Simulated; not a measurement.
# Timings for GaBO3: PBE, HSE06 and more

The system is a crystal of composition GaBO3. A run at the HSE06 level (10 atoms, 6×6×4 k mesh) took 81 s, on one NVIDIA H100 GPU and 2 threads of an AMD EPYC 7R13 (Zen 3). Every run below took under five minutes.

Cell: 10 atoms, space group C2/m, edges of 6.058, 6.058 and 5.146 Å, angles of 100.1°, 100.1° and 26°, 8.14 Å³ per atom. Single points with forces, stress and bands on a path, run with an electronic-structure code. Settings: no spin polarisation.

| Method | Basis | k mesh | Gap (eV) | Pressure (GPa) | Largest force (eV/Å) | Wall time | Hardware | Notes |
| --- | --- | --- | --- | --- | --- | --- | --- | --- |
| PBE | PAW, 420 eV | 10×10×6 | 4.23 | 8.5 | 0.290 | 16 s | 2 threads, AMD EPYC 7R13 (Zen 3) | also fields on a grid |
| r²SCAN | PAW, 500 eV | 10×10×6 | 4.99 | 0.0 | 0.001 | 26 s | 2 threads, AMD EPYC 7R13 (Zen 3) |  |
| HSE06 | PAW, 420 eV | 6×6×4 | 6.28 | −1.1 | 0.161 | 81 s | 1 × NVIDIA H100 + 2 threads, AMD EPYC 7R13 (Zen 3) |  |
| PBE0 | PAW, 420 eV | 6×6×4 | 7.04 | −1.1 | 0.152 | 1.8 min | 1 × NVIDIA H100 + 2 threads, AMD EPYC 7R13 (Zen 3) |  |

No ratio to PBE is drawn for r²SCAN, HSE06 or PBE0, since the runs differ in hardware or settings.

Starting cell: 10 atoms, space group C2/m, edges of 6.234, 6.234 and 5.172 Å, angles of 99.8°, 99.8° and 25.4°, 8.50 Å³ per atom. Relaxation of cell and atoms, run with an electronic-structure code. Settings: plane waves to 500 eV with PAW; an 8×8×4 k mesh; no spin polarisation. r²SCAN took 1.9 min on 2 threads of an AMD EPYC 7R13 (Zen 3). Result: relaxed volume 8.14 Å³/atom, gap 5.00 eV.

A busy host probably lengthened the run of r²SCAN.

The r²SCAN (relaxation) run was launched with `dft run input.yaml --threads 2 --pin off --max-ram 20275MiB --backend cpu --events-out ev --progress --plain --runs-dir out`.

Each time is the wall time of a single run on a shared host, where other jobs can slow it. Other jobs may have used the GPU too. The program was a development build of December 2026, and later builds may differ in speed. Gaps are read on the k mesh, which can miss the band edges. The results hold for the settings shown, and need not be converged.
